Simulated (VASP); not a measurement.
# Timings for Ca3CrSe4: PBE and r²SCAN

The system is a crystal of composition Ca3CrSe4. A run at the r²SCAN level (8 atoms, 12×12×4 k mesh) finished in 77 min in VASP, with 1 MPI rank on an Intel Xeon.

Cell: 8 atoms, space group P-3m1, edges of 4.052, 4.052 and 13.864 Å, angles of 90°, 90° and 120°, 24.64 Å³ per atom. Single points with forces, stress and populations, computed with VASP 6.6.1. Settings: spin-polarised.

| Method | Basis | k mesh | Gap (eV) | Pressure (GPa) | Largest force (eV/Å) | Net moment (μB) | Wall time | Hardware |
| --- | --- | --- | --- | --- | --- | --- | --- | --- |
| PBE | PAW (Ca_sv, Cr_pv, Se), 500 eV | 6×6×2 | none | 0.2 | 0.018 | 4.00 | 4.4 min | 1 MPI rank, AMD EPYC (Zen 5) |
| r²SCAN | PAW (Ca_sv, Cr_pv, Se), 550 eV | 12×12×4 | none | −0.2 | 0.169 | 4.00 | 77 min | 1 MPI rank, Intel Xeon |

No cost ratio is given, since the runs differ in hardware and settings. The time of r²SCAN includes a first step with PBE, which took 23 min.

Each step of the r²SCAN run was launched with `mpirun -np 1 vasp_std > vasp.out`.

Times are wall-clock times, each measured once on a host shared with other jobs, which makes it rough. Results belong to these settings; their convergence is not shown here.
